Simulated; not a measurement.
# C6H6GeN2O2 at 7 levels of theory: results, times and hardware

C6H6GeN2O2 has 17 atoms, and is taken here as neutral and with spin multiplicity 1. A run at the MP2/def2-SVP level (202 basis functions) took 9.5 s, on 4 threads of an Arm Neoverse N1, building on an earlier run.

Neighbour distances include: Ge–N 1.85 Å, Ge–C 1.94 Å, C–O 1.18 Å, C–N 1.22 Å. Single points, run with an electronic-structure code. Settings: no search from other starts. Each one ran with 4 threads of an Arm Neoverse N1.

| Method | Basis | Energy (hartree) | Correlation energy (hartree) | HOMO–LUMO gap (eV) | Dipole (D) | Wall time | Notes |
| --- | --- | --- | --- | --- | --- | --- | --- |
| PBE-D4 | def2-TZVP (394 functions) | −2568.55813 | – | 4.70 | 4.27 | 14 s | started from an earlier run; also forces |
| B97M-V | def2-TZVP (394 functions) | −2568.98328 | – | 5.25 | – | 50 s | started from an earlier run |
| r²SCAN-D4 | def2-TZVP (394 functions) | −2569.15762 | – | 5.17 | – | 22 s | started from an earlier run |
| HF | 6-31G (129 functions) | −2564.15529 | – | 13.33 | – | 2.9 s |  |
| B3LYP-D4 | def2-TZVP (394 functions) | −2569.50094 | – | 6.52 | – | 26 s | started from an earlier run |
| PBE0-D4 | def2-TZVP (394 functions) | −2568.60850 | – | 6.98 | – | 25 s | started from an earlier run |
| MP2 | def2-SVP (202 functions) | −2565.75194 | −1.66583 | – | – | 9.5 s | 19 frozen orbitals; started from an earlier run |

No ratio to PBE-D4/def2-TZVP is drawn for the higher levels, since the runs differ in settings.

The MP2/def2-SVP run was launched with `dft run in.yaml --threads 4 --pin off --events-out ev --progress --plain --max-ram 6963MiB`.

Each time is the wall time of a single run on a host shared with other jobs, which makes it rough. The program was a development build of December 2026, and later builds may differ in speed. The results hold for the settings shown, and need not be converged.
